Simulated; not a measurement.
What PBE and PBE0 cost for C3H9F3OSiTi

C3H9F3OSiTi has 18 atoms, and is taken here as neutral and with spin multiplicity 1. A geometry optimisation at the PBE0-D4/def2-TZVP level (353 basis functions) needed 54 s, on one NVIDIA H100 GPU and 4 threads of an AMD EPYC 7R13 (Zen 3). Every run below took under a minute.

Neighbour distances at the start include: Ti–Si 3.30 Å, Ti–F 1.76 Å, Ti–O 1.76 Å, Si–O 1.72 Å. Geometry optimisation, computed with an electronic-structure code. Settings: def2-TZVP (353 functions). PBE0-D4 took 54 s on one NVIDIA H100 GPU and 4 threads of an AMD EPYC 7R13 (Zen 3). Result: energy −1633.23188 hartree, dipole 3.62 D.

Neighbour distances at the start include: Ti–Si 2.99 Å, Ti–F 1.88 to 1.93 Å, Ti–O 1.96 Å, Si–O 1.72 Å. Geometry optimisation, run with an electronic-structure code. Settings: def2-SVP (192 functions). PBE-D4 took 44 s on one NVIDIA H100 GPU and 4 threads of an AMD EPYC 7R13 (Zen 3). Result: energy −1632.37455 hartree, dipole 3.23 D.

The PBE0-D4/def2-TZVP run was launched with:
    dft run in.yaml --threads 4 --pin off --events-out ev --progress --plain --max-ram 46080MiB --backend cuda --devices 0, --max-vram 37GiB

Each time is the wall time of a single run on a host shared with other jobs, which makes it rough. Other jobs may have used the GPU too. The times of the program are those of a development build of December 2026. Unless noted, its times include a search for a lower state from other starts. Results belong to these settings; their convergence is not shown here.
